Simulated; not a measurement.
Na3O2: results and run times by method

Na3O2 has 5 atoms, and is taken here as neutral and with spin multiplicity 4, which need not be its ground state. A run at the CCSD(T)/def2-SVP level (73 basis functions) needed 10 s, on 4 threads of an Arm Neoverse V2, building on an earlier run. Every run below took under a minute.

Neighbour distances: Na–Na 3.01 to 3.50 Å, Na–O 2.18 to 2.25 Å. Single points, run with an electronic-structure code. Settings: unrestricted; no search from other starts; started from an earlier run. Each one ran with 4 threads of an Arm Neoverse V2.

Method        Basis                      Energy (hartree)  Correlation energy (hartree)  Wall time  Notes
PBE-D4        def2-TZVP (158 functions)  −636.84432        –                             4.1 s
r²SCAN-D4     def2-TZVP (158 functions)  −637.17438        –                             19 s
HF            def2-TZVP (158 functions)  −635.33967        –                             4.4 s
CAM-B3LYP-D4  def2-TZVP (158 functions)  −637.25623        –                             11 s
PBE0-D4       def2-TZVP (158 functions)  −636.85995        –                             8.5 s
ωB97M-V       def2-TZVP (158 functions)  −637.23131        –                             41 s
MP2           def2-TZVP (158 functions)  −636.24470        −0.90499                      3.4 s      5 frozen orbitals
RPA@PBE       def2-TZVP (158 functions)  −636.74863        −1.55702                      5.5 s      5 frozen orbitals
CCSD(T)       def2-SVP (73 functions)    −635.32578        −0.34273                      10 s       5 frozen orbitals

No ratio to PBE-D4/def2-TZVP is drawn for the higher levels, because of different settings or a start from an earlier run.

The CCSD(T)/def2-SVP run was launched with:
    dft run in.yaml --threads 4 --pin off --events-out ev --progress --plain --max-ram 3916MiB

Times are wall-clock times, each measured once on a shared host, where other jobs can slow it. The program was a development build of December 2026, and later builds may differ in speed. The results hold for the settings shown, and need not be converged.
